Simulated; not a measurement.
# The cost of calculations on C5H6BFO2

C5H6BFO2 (SMILES FCOBc1ccco1) has 15 atoms, and is taken here as neutral and with spin multiplicity 1. A run at the r²SCAN-D4/def2-SVP level (156 basis functions) needed 2.2 s, on 4 threads of an Arm Neoverse V1. Every run below took under ten seconds.

Neighbour distances include: C–F 1.37 Å, C–O 1.33 to 1.37 Å, B–O 1.35 Å, C–C 1.37 to 1.41 Å. Single points, run with an electronic-structure code. Hardware for each run: 4 threads of an Arm Neoverse V1.
- r²SCAN-D4 (def2-SVP, 156 functions; no search from other starts): 2.2 s; energy −468.70513 hartree
- HF (STO-3G, 51 functions): 0.22 s; energy −460.65199 hartree

No cost ratio is given, since the runs differ in settings.

The r²SCAN-D4/def2-SVP run was launched with `dft run input.yaml --threads 4 --pin off --max-ram 7830MiB --events-out events.jsonl --progress --plain --runs-dir runs`.

Times are wall-clock times, each measured once on a host shared with other jobs, which makes it rough. The times of the program are those of a development build of December 2026. Unless noted, its times include a search for a lower state from other starts. Results belong to these settings; their convergence is not shown here.
